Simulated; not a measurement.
# TaNH3SOCl: results and run times by method

TaNH3SOCl (SMILES [NH2][Ta]([OH])(=[S])[Cl]) has 8 atoms, and is taken here as neutral and with spin multiplicity 1. A run at the CCSD(T)/def2-TZVPP level (244 basis functions) needed 3.2 min, on 4 threads of an Arm Neoverse V2. Every run below took under five minutes.

Neighbour distances include: Ta–Cl 2.31 Å, Ta–S 2.16 Å, Ta–O 1.89 Å, Ta–N 1.96 Å. Single points, run with an electronic-structure code. Settings: core potential. Each run used 4 threads of an Arm Neoverse V2.

| Method | Basis | Energy (hartree) | Correlation energy (hartree) | HOMO–LUMO gap (eV) | Dipole (D) | Wall time | Notes |
| --- | --- | --- | --- | --- | --- | --- | --- |
| LDA | def2-TZVPP (244 functions) | −1043.58588 | – | 3.99 | – | 1.2 s |  |
| BLYP-D4 | def2-TZVPP (244 functions) | −1047.50385 | – | 3.98 | – | 2.1 s |  |
| B97M-V | def2-TZVPP (244 functions) | −1047.28335 | – | 4.54 | – | 9.5 s |  |
| r²SCAN-D4 | def2-TZVPP (244 functions) | −1047.44521 | – | 4.43 | 3.52 | 5.5 s | also forces |
| HSE06-D4 | def2-TZVPP (244 functions) | −1047.06674 | – | 5.20 | – | 3.2 s |  |
| LC-ωPBE | def2-TZVPP (244 functions) | −1047.21350 | – | 10.74 | – | 2.6 s |  |
| PBE0-D4 | def2-TZVPP (244 functions) | −1047.08883 | – | 5.98 | – | 2.9 s |  |
| PBE-QIDH | def2-TZVPP (244 functions) | −1046.80779 | – | – | – | 5.5 s | 12 frozen orbitals |
| MP2 | def2-QZVPP (425 functions) | −1046.18657 | −1.35096 | – | – | 14 s | 12 frozen orbitals |
| RPA@PBE | def2-TZVPP (244 functions) | −1046.59049 | −1.86619 | – | – | 5.0 s | 12 frozen orbitals |
| CCSD(T) | def2-TZVPP (244 functions) | −1046.10388 | −1.29893 | – | – | 3.2 min | 12 frozen orbitals |

At the same numerical settings on the same kind of machine, PBE-QIDH/def2-TZVPP took about 4.6 times as long as LDA/def2-TZVPP, RPA@PBE/def2-TZVPP about 4.2 times and CCSD(T)/def2-TZVPP about 160 times. No ratio to LDA/def2-TZVPP is drawn for r²SCAN-D4/def2-TZVPP or MP2/def2-QZVPP, since the runs differ in settings.

The CCSD(T)/def2-TZVPP run was launched with `dft run in.yaml --threads 4 --pin off --events-out ev --progress --plain --max-ram 10444MiB`.

Times are wall-clock times, each measured once on a host shared with other jobs, which makes it rough. The times of the program are those of a development build of December 2026. Unless noted, its times include a search for a lower state from other starts. The results hold for the settings shown, and need not be converged.
